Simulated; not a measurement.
What HF and r²SCAN cost for CHClFSi2

CHClFSi2 (SMILES [CH]=[Si](F)[Si]Cl) has 6 atoms, and is taken here as neutral and with spin multiplicity 2. A run at the r²SCAN-D4/def2-SVP level (87 basis functions) needed 3.9 s, on 2 threads of an Arm Neoverse V2. Every run below took under ten seconds.

Neighbour distances include: Si–Cl 2.07 Å, Si–Si 2.28 Å, Si–F 1.64 Å, Si–C 1.73 Å. Single points, computed with an electronic-structure code. Settings: unrestricted. Each one ran with 2 threads of an Arm Neoverse V2.

Method     Basis                    Energy (hartree)  Wall time  Notes
r²SCAN-D4  def2-SVP (87 functions)  −1177.08046       3.9 s      no search from other starts
HF         STO-3G (38 functions)    −1161.70989       1.6 s

No ratio is drawn from the two times, since the runs differ in settings. ⟨S²⟩ of the unrestricted determinant reaches 1.55, against 0.75 for a pure spin state.

The r²SCAN-D4/def2-SVP run was launched with:
    dft run input.yaml --threads 2 --pin off --max-ram 4350MiB --events-out events.jsonl --progress --plain --runs-dir runs

Times are wall-clock times, each measured once on a host shared with other jobs, which makes it rough. The times of the program are those of a development build of December 2026. Unless noted, its times include a search for a lower state from other starts. The results hold for the settings shown, and need not be converged.
